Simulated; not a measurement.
# What r²SCAN and CCSD(T) cost for C5H6Ge

C5H6Ge (SMILES C#C[CH]([GeH3])C#C) has 12 atoms, and is taken here as neutral and with spin multiplicity 1. A run at the CCSD(T)/def2-SVP level (132 basis functions) took 12 s, on 2 threads of an Intel Xeon 6975P-C (Granite Rapids). Every run below took under a minute.

Neighbour distances: Ge–C 2.01 Å, C–C 1.22 to 1.46 Å, Ge–H 1.53 Å, C–H 1.07 to 1.11 Å. Single points, computed with an electronic-structure code. Each run used 2 threads of an Intel Xeon 6975P-C (Granite Rapids).

| Method | Basis | Energy (hartree) | Correlation energy (hartree) | Wall time | Notes |
| --- | --- | --- | --- | --- | --- |
| MP2 | def2-TZVPP (287 functions) | −2269.15634 | −1.03354 | 7.5 s | 14 frozen orbitals |
| CCSD(T) | def2-SVP (132 functions) | −2268.59218 | −0.94763 | 12 s | 14 frozen orbitals |

No cost ratio is given, since the runs differ in settings.

Another geometry was used too. Neighbour distances: Ge–C 2.00 Å, C–C 1.20 to 1.45 Å, Ge–H 1.49 to 1.50 Å, C–H 1.05 to 1.10 Å. Single point, computed with an electronic-structure code. Settings: def2-SVP (132 functions); no search from other starts. r²SCAN-D4 took 1.2 s on 2 threads of an Intel Xeon 6975P-C (Granite Rapids). Result: energy −2270.44824 hartree, HOMO–LUMO gap 6.07 eV.

The CCSD(T)/def2-SVP run was launched with `dft run input.yaml --threads 2 --pin off --max-ram 5220MiB --events-out events.jsonl --progress --plain --runs-dir runs`.

Each time is the wall time of a single run on a host shared with other jobs, which makes it rough. The program was a development build of December 2026, and later builds may differ in speed. Unless noted, its times include a search for a lower state from other starts. The results hold for the settings shown, and need not be converged.
